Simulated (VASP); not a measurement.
# How long does HSE06 take for ThRe3?

The system is a crystal of composition ThRe3. A run at the HSE06 level (4 atoms, 6×6×6 k mesh) needed 60 min in VASP, with 4 MPI ranks on an Intel Xeon Platinum 8488C (Sapphire Rapids).

Cell: 4 atoms, space group Pm-3m, edges of 4.200 Å, angles of 90°, 18.52 Å³ per atom. Single points, computed with VASP 6.6.1. Settings: no spin polarisation.

| Method | Basis | k mesh | Gap (eV) | Pressure (GPa) | Wall time | Hardware |
| --- | --- | --- | --- | --- | --- | --- |
| PBE | PAW (Re, Th), 600 eV | 8×8×8 | none | 0.3 | 65 s | 1 MPI rank, AMD EPYC (Zen 5) |
| r²SCAN | PAW (Re, Th), 800 eV | 8×8×8 | none | −2.1 | 5.0 min | 1 MPI rank, Intel Xeon |
| HSE06 | PAW (Re, Th), 520 eV | 6×6×6 | none | −4.5 | 60 min | 4 MPI ranks, Intel Xeon Platinum 8488C (Sapphire Rapids) |

No ratio to PBE is drawn for r²SCAN or HSE06, since the runs differ in hardware and settings. The times of r²SCAN and HSE06 include a first step with PBE, which took 78 s and 9.5 s.

Each step of the HSE06 run was launched with `mpirun -np 4 vasp_std > vasp.out`.

Times are wall-clock times, each measured once on a host shared with other jobs, which makes it rough. Results belong to these settings; their convergence is not shown here.
